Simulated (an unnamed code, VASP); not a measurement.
What PBE and HSE06 cost for CdCSb2

The system is a crystal of composition CdCSb2. A run at the HSE06 level (4 atoms, 4×4×2 k mesh) needed 47 min in VASP, with 1 MPI rank on an AMD EPYC 7R13 (Zen 3).

Cell: 4 atoms, space group P-4m2, edges of 3.833, 3.833 and 6.604 Å, angles of 90°, 24.26 Å³ per atom. Single points with forces and stress, computed with VASP 6.6.1. Settings: plane waves to 520 eV with PAW (C, Cd, Sb); no spin polarisation.

Method  k mesh  Gap (eV)  Pressure (GPa)  Largest force (eV/Å)  Wall time  Hardware
PBE     6×6×4   none      1.6             0.128                 32 s       1 MPI rank, Intel Xeon 6975P-C (Granite Rapids)
r²SCAN  6×6×4   none      0.2             0.023                 97 s       1 MPI rank, Intel Xeon 6975P-C (Granite Rapids)
HSE06   4×4×2   none      −1.2            0.772                 47 min     1 MPI rank, AMD EPYC 7R13 (Zen 3)

On like hardware and at like settings, r²SCAN took about 3.1 times as long as PBE. No ratio to PBE is drawn for HSE06, since the runs differ in hardware and settings. The times of r²SCAN and HSE06 include a first step with PBE, which took 27 s and 22 s.

Starting cell: 8 atoms, space group P-4m2, edges of 3.863, 3.863 and 12.747 Å, angles of 90°, 23.78 Å³ per atom. Relaxation of cell and atoms, run with the unnamed code. Settings: plane waves to 500 eV with PAW; a 6×6×2 k mesh; no spin polarisation; r²SCAN+rVV10. Result: relaxed volume 24.00 Å³/atom, no gap.

Each step of the HSE06 run was launched with:
    mpirun -np 1 vasp_std > vasp.out

Each time is the wall time of a single run on a host shared with other jobs, which makes it rough. The 4×4×2 mesh is coarse, and a denser one would cost more. Results belong to these settings; their convergence is not shown here.
